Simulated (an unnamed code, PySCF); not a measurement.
# The cost of calculations on C5H9ClO

C5H9ClO (SMILES CC(C)(C)C(=O)Cl) has 16 atoms, and is taken here as neutral and with spin multiplicity 1. A run at the CCSD(T)/def2-SVP level (147 basis functions) took 34 s in the unnamed code, on 4 threads of an Arm Neoverse V2.

Neighbour distances: C–Cl 1.83 Å, C–O 1.18 Å, C–C 1.53 to 1.54 Å, C–H 1.10 Å. Single points, computed with the unnamed code. Each one ran with 4 threads of an Arm Neoverse V2.
- PBE0 (def2-SVPD, 222 functions; also forces): 6.9 s; energy −730.60393 hartree, HOMO–LUMO gap 7.32 eV, dipole 3.15 D
- MP2 (def2-TZVPP, 354 functions; 11 frozen orbitals): 9.9 s; energy −730.35009 hartree, correlation energy −1.28321 hartree
- CCSD(T) (def2-SVP, 147 functions; 11 frozen orbitals): 34 s; energy −729.73630 hartree, correlation energy −1.13014 hartree

No ratio to PBE0/def2-SVPD is drawn for MP2/def2-TZVPP or CCSD(T)/def2-SVP, since the runs differ in settings.

Another geometry was used too. Neighbour distances: C–Cl 1.80 Å, C–O 1.18 Å, C–C 1.52 to 1.53 Å, C–H 1.10 Å. NMR calculations, computed with PySCF 2.14.0 (with in-house routines). Settings: pcSseg-1 (171 functions); density fitting. Hardware for each run: 1 thread of an Intel Xeon 6975P-C (Granite Rapids).
- OPBE: mean C shielding 122.5 ppm, mean H shielding 29.98 ppm, HOMO–LUMO gap 4.91 eV
- PBE0: mean C shielding 119.3 ppm, mean H shielding 30.04 ppm, HOMO–LUMO gap 7.44 eV

Another geometry was used too. Neighbour distances: C–Cl 1.78 Å, C–O 1.18 Å, C–C 1.51 to 1.53 Å, C–H 1.09 Å. Single point, computed with the unnamed code. Settings: def2-SVP (147 functions); no search from other starts. r²SCAN-D4 took 2.1 s on 4 threads of an Arm Neoverse V2. Result: energy −730.86362 hartree.

The CCSD(T)/def2-SVP run was launched with `dft run input.yaml --threads 4 --pin off --max-ram 7830MiB --events-out events.jsonl --progress --plain --runs-dir runs`.

Each time is the wall time of a single run on a shared host, where other jobs can slow it. The times of the unnamed code are those of a development build of December 2026. Unless noted, its times include a search for a lower state from other starts. Results belong to these settings; their convergence is not shown here.
